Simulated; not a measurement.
# What PBE and PBE0 cost for EuN6H18

EuN6H18 has 25 atoms, and is taken here with a charge of +2 and with spin multiplicity 8, which need not be its ground state. A run at the PBE0-D4/def2-TZVP level (387 basis functions) took 50 s, on 4 threads of an Arm Neoverse V1, building on an earlier run.

Neighbour distances: Eu–N 2.60 Å, N–H 1.04 Å. Single points, computed with an electronic-structure code. Settings: def2-TZVP (387 functions); unrestricted; no search from other starts; core potential; started from an earlier run. Each one ran with 4 threads of an Arm Neoverse V1.

| Method | Energy (hartree) | Wall time |
| --- | --- | --- |
| PBE-D4 | −1049.23344 | 18 s |
| PBE0-D4 | −1049.18217 | 50 s |
| r²SCANh-D4 | −1049.34754 | 64 s |

No ratio to PBE-D4 is drawn for PBE0-D4 or r²SCANh-D4, because of a start from an earlier run.

The PBE0-D4 run was launched with `dft run in.yaml --threads 4 --pin off --events-out ev --progress --plain --max-ram 6963MiB`.

Each time is the wall time of a single run on a host shared with other jobs, which makes it rough. The times of the program are those of a development build of December 2026. Results belong to these settings; their convergence is not shown here.
